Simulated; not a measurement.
# Timings for CHNSi2: HF and r²SCAN

CHNSi2 (SMILES C#[Si]N=[Si]) has 5 atoms, and is taken here as neutral and with spin multiplicity 1. A run at the r²SCAN-D4/def2-SVP level (69 basis functions) finished in 0.84 s, on 1 thread of an Intel Xeon 6975P-C (Granite Rapids).

Neighbour distances: Si–N 1.62 to 1.68 Å, Si–C 1.71 Å, C–H 1.10 Å. Single points, computed with an electronic-structure code. Hardware for each run: 1 thread of an Intel Xeon 6975P-C (Granite Rapids).
- r²SCAN-D4 (def2-SVP, 69 functions; no search from other starts): 0.84 s; energy −671.93260 hartree, HOMO–LUMO gap 1.73 eV
- HF (STO-3G, 29 functions): 0.14 s; energy −662.64539 hartree

No cost ratio is given, since the runs differ in settings.

The r²SCAN-D4/def2-SVP run was launched with `dft run input.yaml --threads 1 --pin off --max-ram 2610MiB --events-out events.jsonl --progress --plain --runs-dir runs`.

Times are wall-clock times, each measured once on a host shared with other jobs, which makes it rough. The times of the program are those of a development build of December 2026. Unless noted, its times include a search for a lower state from other starts. The results hold for the settings shown, and need not be converged.
